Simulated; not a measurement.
# Timings for CH8B2SSi: PBE0, CCSD(T) and more

CH8B2SSi has 13 atoms, and is taken here as neutral and with spin multiplicity 1. A run at the CCSD(T)/def2-SVP level (118 basis functions) finished in 20 s, on 2 threads of an Arm Neoverse N1.

Neighbour distances include: Si–S 2.17 Å, B–S 1.83 Å, Si–C 1.89 Å, B–C 1.59 Å. Single points, computed with an electronic-structure code. Each one ran with 2 threads of an Arm Neoverse N1.

| Method | Basis | Energy (hartree) | Correlation energy (hartree) | HOMO–LUMO gap (eV) | Dipole (D) | Wall time | Notes |
| --- | --- | --- | --- | --- | --- | --- | --- |
| PBE0 | def2-SVPD (175 functions) | −779.70052 | – | 6.55 | 1.90 | 11 s | also forces |
| MP2 | def2-TZVPP (289 functions) | −779.15810 | −0.71109 | – | – | 15 s | 13 frozen orbitals |
| CCSD(T) | def2-SVP (118 functions) | −778.76772 | −0.65763 | – | – | 20 s | 13 frozen orbitals |

No ratio to PBE0/def2-SVPD is drawn for MP2/def2-TZVPP or CCSD(T)/def2-SVP, since the runs differ in settings.

The CCSD(T)/def2-SVP run was launched with `dft run input.yaml --threads 2 --pin off --max-ram 4350MiB --events-out events.jsonl --progress --plain --runs-dir runs`.

Times are wall-clock times, each measured once on a shared host, where other jobs can slow it. The times of the program are those of a development build of December 2026. Unless noted, its times include a search for a lower state from other starts. The results hold for the settings shown, and need not be converged.
